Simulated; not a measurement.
# What r²SCAN and CCSD(T) cost for C3H4ClF3

C3H4ClF3 (SMILES CC(Cl)C(F)(F)F) has 11 atoms, and is taken here as neutral and with spin multiplicity 1. A run at the CCSD(T)/def2-SVP level (122 basis functions) took 23 s, on 2 threads of an Intel Xeon at 2.7 GHz. Every run below took under a minute.

Neighbour distances: C–Cl 1.79 Å, C–F 1.33 to 1.34 Å, C–C 1.51 to 1.52 Å, C–H 1.10 Å. Single points, run with an electronic-structure code. Each one ran with 2 threads of an Intel Xeon at 2.7 GHz.
- MP2 (def2-TZVPP, 284 functions; 11 frozen orbitals): 10 s; energy −875.39150 hartree, correlation energy −1.43384 hartree
- CCSD(T) (def2-SVP, 122 functions; 11 frozen orbitals): 23 s; energy −874.46354 hartree, correlation energy −1.16874 hartree

No cost ratio is given, since the runs differ in settings.

Another geometry was used too. Neighbour distances: C–Cl 1.79 Å, C–F 1.33 to 1.34 Å, C–C 1.52 to 1.53 Å, C–H 1.09 Å. Single point, computed with an electronic-structure code. Settings: def2-SVP (122 functions); no search from other starts. r²SCAN-D4 took 2.8 s on 2 threads of an Intel Xeon at 2.7 GHz. Result: energy −875.79225 hartree.

The CCSD(T)/def2-SVP run was launched with `dft run input.yaml --threads 2 --pin off --max-ram 4350MiB --events-out events.jsonl --progress --plain --runs-dir runs`.

Each time is the wall time of a single run on a host shared with other jobs, which makes it rough. The times of the program are those of a development build of December 2026. Unless noted, its times include a search for a lower state from other starts. Results belong to these settings; their convergence is not shown here.
